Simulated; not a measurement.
# How long does HSE06 take for Si22PO48?

The system is a supercell of composition Si22PO48 with a charge of −1 per cell. A run at the HSE06 level (71 atoms, 1×1×1 k mesh) needed 3.9 min, on 8 threads of an Intel Xeon Platinum 8488C (Sapphire Rapids), building on an earlier run. Every run below took under five minutes.

Cell: 71 atoms, edges of 10.042, 10.042 and 11.019 Å, angles of 90°, 90° and 120°, 13.55 Å³ per atom. Single points with forces, run with an electronic-structure code. Settings: a 1×1×1 k mesh; spin-polarised; total moment held. Hardware for each run: 8 threads of an Intel Xeon Platinum 8488C (Sapphire Rapids).
- PBE (plane waves to 420 eV with PAW (an earlier set); started from an earlier run): 5.5 s; gap 0.43 eV, largest force 0.023 eV/Å, net moment 2.00 μB
- r²SCAN (plane waves to 500 eV with PAW (an earlier set)): 33 s; gap 0.59 eV, largest force 0.987 eV/Å, net moment 2.00 μB
- HSE06 (plane waves to 420 eV with PAW (an earlier set); started from an earlier run; also populations, field gradients and analysis of states): 3.9 min; gap 1.34 eV, largest force 1.863 eV/Å, net moment 2.00 μB

No ratio to PBE is drawn for r²SCAN or HSE06, since the runs differ in settings. From PBE to HSE06 the gap goes from 0.43 to 1.34 eV.

The HSE06 run was launched with `dft run input.yaml --threads 8 --pin off --max-ram 19783MiB --backend cpu --events-out ev --progress --plain --runs-dir out`.

Times are wall-clock times, each measured once on a host shared with other jobs, which makes it rough. The program was a development build of December 2026, and later builds may differ in speed. With spin, its times can include a search for a lower state. Gaps lie between the cell's highest filled and lowest empty level on the k mesh. The 1×1×1 mesh is coarse, and a denser one would cost more. The results hold for the settings shown, and need not be converged.
